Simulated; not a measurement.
# The cost of calculations on NaAlO2

The system is a crystal of composition NaAlO2. A run at the HSE06 level (8 atoms, 4×4×4 k mesh) finished in 49 s, on one NVIDIA H100 GPU and 2 threads of an AMD EPYC 7R13 (Zen 3). Every run below took under a minute.

Cell: 8 atoms, space group I-42d, edges of 5.232 Å, angles of 122.6°, 122.6° and 85.6°, 12.12 Å³ per atom. Single points with forces, stress and bands on a path, computed with an electronic-structure code. Settings: no spin polarisation.

| Method | Basis | k mesh | Gap (eV) | Pressure (GPa) | Largest force (eV/Å) | Wall time | Hardware | Notes |
| --- | --- | --- | --- | --- | --- | --- | --- | --- |
| PBE | PAW, 420 eV | 8×8×8 | 4.21 | 4.1 | 0.194 | 10 s | 2 threads, AMD EPYC 7R13 (Zen 3) | also fields on a grid |
| r²SCAN | PAW, 500 eV | 8×8×8 | 4.87 | 0.0 | 0.002 | 14 s | 2 threads, AMD EPYC 7R13 (Zen 3) | also fields on a grid |
| HSE06 | PAW, 420 eV | 4×4×4 | 5.89 | 0.2 | 0.053 | 49 s | 1 × NVIDIA H100 + 2 threads, AMD EPYC 7R13 (Zen 3) | also fields on a grid |
| PBE0 | PAW, 420 eV | 4×4×4 | 6.63 | 0.1 | 0.057 | 54 s | 1 × NVIDIA H100 + 2 threads, AMD EPYC 7R13 (Zen 3) |  |

No ratio to PBE is drawn for r²SCAN, HSE06 or PBE0, since the runs differ in hardware or settings.

Starting cell: 8 atoms, space group I-42d, edges of 5.319 Å, angles of 123.2°, 123.2° and 84.6°, 12.60 Å³ per atom. Relaxation of cell and atoms, run with an electronic-structure code. Settings: plane waves to 500 eV with PAW; a 6×6×6 k mesh; no spin polarisation. r²SCAN took 34 s on 2 threads of an AMD EPYC 7R13 (Zen 3). Result: relaxed volume 12.12 Å³/atom, gap 4.87 eV.

The r²SCAN (relaxation) run was launched with `dft run input.yaml --threads 2 --pin off --max-ram 20275MiB --backend cpu --events-out ev --progress --plain --runs-dir out`.

Times are wall-clock times, each measured once on a shared host, where other jobs can slow it. Other jobs may have used the GPU too. The times of the program are those of a development build of December 2026. Gaps are read on the k mesh, which can miss the band edges. Results belong to these settings; their convergence is not shown here.
